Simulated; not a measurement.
The cost of calculations on C5H9FSe

C5H9FSe (SMILES FC1CCC[Se]C1) has 16 atoms, and is taken here as neutral and with spin multiplicity 1. A run at the CCSD(T)/def2-SVP level (161 basis functions) finished in 80 s, on 4 threads of an Arm Neoverse V1.

Neighbour distances: C–Se 1.96 Å, C–F 1.38 Å, C–C 1.51 to 1.53 Å, C–H 1.10 to 1.11 Å. Single points, computed with an electronic-structure code. Hardware for each run: 4 threads of an Arm Neoverse V1.

Method   Basis                       Energy (hartree)  Correlation energy (hartree)  Wall time  Notes
MP2      def2-TZVPP (360 functions)  −2695.34722       −1.37682                      16 s       15 frozen orbitals
CCSD(T)  def2-SVP (161 functions)    −2694.54935       −1.21451                      80 s       15 frozen orbitals

No ratio is drawn from the two times, since the runs differ in settings.

Another geometry was used too. Neighbour distances: C–Se 1.98 Å, C–F 1.38 Å, C–C 1.52 to 1.53 Å, C–H 1.09 to 1.10 Å. Single point, computed with an electronic-structure code. Settings: def2-SVP (161 functions); no search from other starts. r²SCAN-D4 took 3.3 s on 4 threads of an Arm Neoverse V1. Result: energy −2696.66444 hartree.

The CCSD(T)/def2-SVP run was launched with:
    dft run input.yaml --threads 4 --pin off --max-ram 7830MiB --events-out events.jsonl --progress --plain --runs-dir runs

Times are wall-clock times, each measured once on a shared host, where other jobs can slow it. The program was a development build of December 2026, and later builds may differ in speed. Unless noted, its times include a search for a lower state from other starts. The results hold for the settings shown, and need not be converged.
